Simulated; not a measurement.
# C5H6BrCl at 2 levels of theory: results, times and hardware

C5H6BrCl (SMILES ClC1CC(=CBr)C1) has 13 atoms, and is taken here as neutral and with spin multiplicity 1. A run at the r²SCAN-D4/def2-SVP level (150 basis functions) finished in 1.3 s, on 4 threads of an Intel Xeon 6975P-C (Granite Rapids). Every run below took under ten seconds.

Neighbour distances: C–Br 1.90 Å, C–Cl 1.78 Å, C–C 1.32 to 1.54 Å, C–H 1.08 to 1.09 Å. Single points, computed with an electronic-structure code. Each one ran with 4 threads of an Intel Xeon 6975P-C (Granite Rapids).
- r²SCAN-D4 (def2-SVP, 150 functions; no search from other starts): 1.3 s; energy −3227.69988 hartree
- HF (STO-3G, 58 functions): 0.24 s; energy −3189.73099 hartree

No cost ratio is given, since the runs differ in settings.

The r²SCAN-D4/def2-SVP run was launched with `dft run input.yaml --threads 4 --pin off --max-ram 7830MiB --events-out events.jsonl --progress --plain --runs-dir runs`.

Each time is the wall time of a single run on a host shared with other jobs, which makes it rough. The times of the program are those of a development build of December 2026. Unless noted, its times include a search for a lower state from other starts. The results hold for the settings shown, and need not be converged.
